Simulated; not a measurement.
# Timings for C9H13F9O3Si: PBE and PBE0

C9H13F9O3Si (SMILES CO[Si](CCC(F)(F)C(F)(F)C(F)(F)C(F)(F)F)(OC)OC) has 35 atoms, and is taken here as neutral and with spin multiplicity 3, which need not be its ground state. A run at the PBE0-D4/def2-TZVP level (766 basis functions) needed 23 s, on one NVIDIA H100 GPU and 2 threads of an AMD EPYC 7R13 (Zen 3).

Neighbour distances include: Si–O 1.67 Å, Si–C 1.87 Å, C–F 1.34 to 1.37 Å, C–O 1.41 to 1.42 Å. Single points, run with an electronic-structure code. Settings: def2-TZVP (766 functions); unrestricted; no search from other starts; density fitting. Each one ran with one NVIDIA H100 GPU and 2 threads of an AMD EPYC 7R13 (Zen 3).

| Method | Energy (hartree) | Wall time | Notes |
| --- | --- | --- | --- |
| PBE-D4 | −1763.42117 | 18 s | started from an earlier run |
| PBE0-D4 | −1763.43453 | 23 s |  |

No cost ratio is given, since the runs differ in settings.

The PBE0-D4 run was launched with `dft run in.yaml --threads 2 --pin off --events-out ev --progress --plain --max-ram 32768MiB --backend cuda --devices 0, --max-vram 18GiB`.

Each time is the wall time of a single run on a host shared with other jobs, which makes it rough. Other jobs may have used the GPU too. The times of the program are those of a development build of December 2026. Results belong to these settings; their convergence is not shown here.
